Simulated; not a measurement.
# How long does CCSD(T) take for Al5Sb4H16?

Al5Sb4H16 has 25 atoms, and is taken here with a charge of −1 and with spin multiplicity 1. A run at the CCSD(T)/def2-SVP level (274 basis functions) finished in 14 s, on one NVIDIA H100 GPU and 2 threads of an AMD EPYC 7R13 (Zen 3), building on an earlier run.

Neighbour distances: Al–Sb 2.69 to 2.73 Å, Sb–H 1.70 to 1.71 Å, Al–H 1.60 Å. Single points, run with an electronic-structure code. Settings: core potential. Hardware for each run: one NVIDIA H100 GPU and 2 threads of an AMD EPYC 7R13 (Zen 3).

| Method | Basis | Energy (hartree) | Correlation energy (hartree) | HOMO–LUMO gap (eV) | Wall time | Notes |
| --- | --- | --- | --- | --- | --- | --- |
| PBE-D4 | def2-SVP (274 functions) | −2181.84760 | – | 3.67 | 2.7 s | no search from other starts; started from an earlier run |
| r²SCAN-D4 | def2-TZVP (481 functions) | −2183.26910 | – | 3.96 | 4.9 s | no search from other starts; density fitting; started from an earlier run; also forces |
| B3LYP-D4 | def2-TZVP (481 functions) | −2183.53726 | – | 4.90 | 3.3 s | no search from other starts; density fitting; started from an earlier run |
| HSE06-D4 | def2-TZVP (481 functions) | −2182.46370 | – | 4.50 | 3.4 s | no search from other starts; density fitting; started from an earlier run |
| PBE0-D4 | def2-SVP (274 functions) | −2182.04902 | – | 5.26 | 3.5 s | no search from other starts; started from an earlier run |
| B2GP-PLYP | def2-SVPD (376 functions) | −2180.30996 | – | – | 5.5 s | 41 frozen orbitals |
| MP2 | def2-TZVP (481 functions) | −2178.00851 | −1.85297 | – | 5.5 s | 41 frozen orbitals; no search from other starts; started from an earlier run |
| RPA@PBE | def2-TZVP (481 functions) | −2178.91557 | −2.91445 | – | 7.0 s | 41 frozen orbitals; no search from other starts; started from an earlier run |
| CCSD(T) | def2-SVP (274 functions) | −2176.75203 | −1.04846 | – | 14 s | 41 frozen orbitals; no search from other starts; started from an earlier run |

No ratio to PBE-D4/def2-SVP is drawn for the higher levels, because of different settings or a start from an earlier run.

The CCSD(T)/def2-SVP run was launched with `dft run in.yaml --threads 2 --pin off --events-out ev --progress --plain --max-ram 31744MiB --backend cuda --devices 0, --max-vram 18GiB`.

Each time is the wall time of a single run on a host shared with other jobs, which makes it rough. Other jobs may have used the GPU too. The program was a development build of December 2026, and later builds may differ in speed. Unless noted, its times include a search for a lower state from other starts. The results hold for the settings shown, and need not be converged.
